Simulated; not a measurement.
# The cost of calculations on C2H4FSi

C2H4FSi (SMILES C=[C-][SiH2]F) has 8 atoms, and is taken here with a charge of −1 and with spin multiplicity 1. A run at the r²SCAN-D4/def2-SVPD level (119 basis functions) needed 8.2 s, on 2 threads of an AMD EPYC (Zen 3). Every run below took under ten seconds.

Neighbour distances include: Si–F 1.67 Å, Si–C 1.81 Å, C–C 1.33 Å, Si–H 1.50 to 1.51 Å. Single points, run with an electronic-structure code. Each one ran with 2 threads of an AMD EPYC (Zen 3).

| Method | Basis | Energy (hartree) | Wall time | Notes |
| --- | --- | --- | --- | --- |
| r²SCAN-D4 | def2-SVPD (119 functions) | −467.62084 | 8.2 s | no search from other starts |
| HF | STO-3G (28 functions) | −460.50579 | 0.60 s |  |

No ratio is drawn from the two times, since the runs differ in settings.

The r²SCAN-D4/def2-SVPD run was launched with `dft run input.yaml --threads 2 --pin off --max-ram 4350MiB --events-out events.jsonl --progress --plain --runs-dir runs`.

Times are wall-clock times, each measured once on a host shared with other jobs, which makes it rough. The program was a development build of December 2026, and later builds may differ in speed. Unless noted, its times include a search for a lower state from other starts. The results hold for the settings shown, and need not be converged.
